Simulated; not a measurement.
# CH5GaOTe at 2 levels of theory: results, times and hardware

CH5GaOTe (SMILES C1[O][GaH2-][TeH+]1) has 9 atoms, and is taken here as neutral and with spin multiplicity 1. A run at the r²SCAN-D4/def2-SVP level (111 basis functions) took 2.1 s, on 2 threads of an Arm Neoverse V2. Every run below took under ten seconds.

Neighbour distances include: Ga–Te 2.85 Å, C–Te 2.23 Å, Ga–O 1.82 Å, C–O 1.36 Å. Single points, computed with an electronic-structure code. Each one ran with 2 threads of an Arm Neoverse V2.

| Method | Basis | Energy (hartree) | Wall time | Notes |
| --- | --- | --- | --- | --- |
| r²SCAN-D4 | def2-SVP (111 functions) | −2308.89646 | 2.1 s | no search from other starts; core potential |
| HF | STO-3G (60 functions) | −8562.16077 | 0.54 s |  |

No ratio is drawn from the two times, since the runs differ in settings.

The r²SCAN-D4/def2-SVP run was launched with `dft run input.yaml --threads 2 --pin off --max-ram 4350MiB --events-out events.jsonl --progress --plain --runs-dir runs`.

Times are wall-clock times, each measured once on a host shared with other jobs, which makes it rough. The program was a development build of December 2026, and later builds may differ in speed. Unless noted, its times include a search for a lower state from other starts. Results belong to these settings; their convergence is not shown here.
